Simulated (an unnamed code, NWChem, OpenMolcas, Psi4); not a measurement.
# The cost of calculations on C2H8Si

C2H8Si has 11 atoms, and is taken here with a charge of +1 and with spin multiplicity 2. A run at the CCSD(T)/def2-SVP level (86 basis functions) finished in 89 s in the unnamed code, on 1 thread of an Arm Neoverse V2.

Neighbour distances: Si–C 1.87 Å, Si–H 1.49 Å, C–H 1.09 Å. Single points, run with the unnamed code. Settings: def2-SVP (86 functions); unrestricted. Each one ran with 1 thread of an Arm Neoverse V2.

| Method | Energy (hartree) | Correlation energy (hartree) | Wall time | Notes |
| --- | --- | --- | --- | --- |
| PBE | −369.70877 | – | 29 s |  |
| SVWN5 | −368.02645 | – | 12 s |  |
| r²SCAN | −369.90005 | – | 68 s |  |
| HF | −368.80670 | – | 14 s |  |
| B3LYP | −370.00391 | – | 40 s |  |
| HSE06 | −369.73906 | – | 47 s |  |
| ωB97M-V | −369.87729 | – | 4.6 min |  |
| PBE-QIDH | −369.61442 | – | 42 s | 7 frozen orbitals |
| MP2 | −369.17836 | −0.37167 | 12 s | 7 frozen orbitals |
| RPA@PBE | −369.49317 | −0.73804 | 44 s | 7 frozen orbitals |
| CCSD(T) | −369.24924 | −0.44254 | 89 s | 7 frozen orbitals |

No ratio to PBE is drawn for the higher levels, because of different settings or searches for a lower state. MP2 gives 84 % of the correlation energy of CCSD(T). The T1 diagnostic reaches 0.061, so coupled cluster is less dependable here than usual.

The geometry is the same as above. Single points, run with Psi4 1.11. Settings: def2-SVP (86 functions); unrestricted.

| Method | Energy (hartree) | Correlation energy (hartree) | Hardware | Notes |
| --- | --- | --- | --- | --- |
| PBE | −369.70877 | – | 1 thread, AMD EPYC 7R43 (Zen 3) | also forces |
| M06-L | −369.97153 | – | 1 thread, Intel Xeon 6975P-C (Granite Rapids) |  |
| HF | −368.78223 | – | 1 thread, Intel Xeon Platinum 8259CL (Cascade Lake) | also forces |
| HSE06 | −369.77197 | – | 1 thread, AMD EPYC 9R45 (Zen 5) | also forces |
| DSD-PBEP86 | −369.46560 | – | 1 thread, Intel Xeon Platinum 8259CL (Cascade Lake) | 7 frozen orbitals; density fitting for correlation |
| MP2 | −369.16464 | −0.38241 | 1 thread, Intel Xeon Platinum 8259CL (Cascade Lake) | 7 frozen orbitals |
| MP3 | −369.20805 | −0.42582 | 1 thread, Intel Xeon Platinum 8259CL (Cascade Lake) | 7 frozen orbitals |
| CCSD | −369.21888 | −0.43665 | 1 thread, Intel Xeon Platinum 8259CL (Cascade Lake) | 7 frozen orbitals |

MP2 gives 88 % of the correlation energy of CCSD.

The geometry is the same as above. Single points, computed with NWChem 7.3.0. Settings: def2-SVP (86 functions); unrestricted.

| Method | Energy (hartree) | Correlation energy (hartree) | Hardware | Notes |
| --- | --- | --- | --- | --- |
| revPBE | −369.89748 | – | 1 thread, AMD EPYC 7R13 (Zen 3) |  |
| r²SCAN | −369.89774 | – | 1 thread, Intel Xeon Platinum 8488C (Sapphire Rapids) |  |
| HF | −368.80668 | – | 1 thread, AMD EPYC 9R14 (Zen 4) |  |
| PBE0 | −369.73998 | – | 1 thread, Intel Xeon Platinum 8488C (Sapphire Rapids) |  |
| B2PLYP | −369.72439 | – | 1 thread, Intel Xeon Platinum 8259CL (Cascade Lake) | 7 frozen orbitals |
| MP2 | −369.17834 | −0.37167 | 1 thread, AMD EPYC 9R14 (Zen 4) | 7 frozen orbitals |
| MP3 | −369.22575 | −0.41908 | 1 thread, Intel Xeon Platinum 8488C (Sapphire Rapids) | 7 frozen orbitals |

The geometry is the same as above. Single points, run with OpenMolcas 26.06. Settings: def2-SVP (86 functions). Each one ran with 1 thread of an Arm Neoverse V1.

| Method | Energy (hartree) | Notes |
| --- | --- | --- |
| PBE | −369.70401 | unrestricted |
| r²SCAN | −369.90006 | unrestricted |
| HF | −368.80301 | unrestricted |
| PBE0 | −369.75027 | unrestricted |
| CCSD(T) | −369.24923 | 7 frozen orbitals; restricted open-shell |

The CCSD(T) (unnamed code) run was launched with `dft run molecule.yaml --threads 1 --pin off --max-ram 3480MiB --events-out events.jsonl --progress --plain --runs-dir runs`.

Each time is the wall time of a single run on a shared host, where other jobs can slow it. The times of the unnamed code are those of a development build of December 2026. Unless noted, its times include a search for a lower state from other starts. The results hold for the settings shown, and need not be converged.
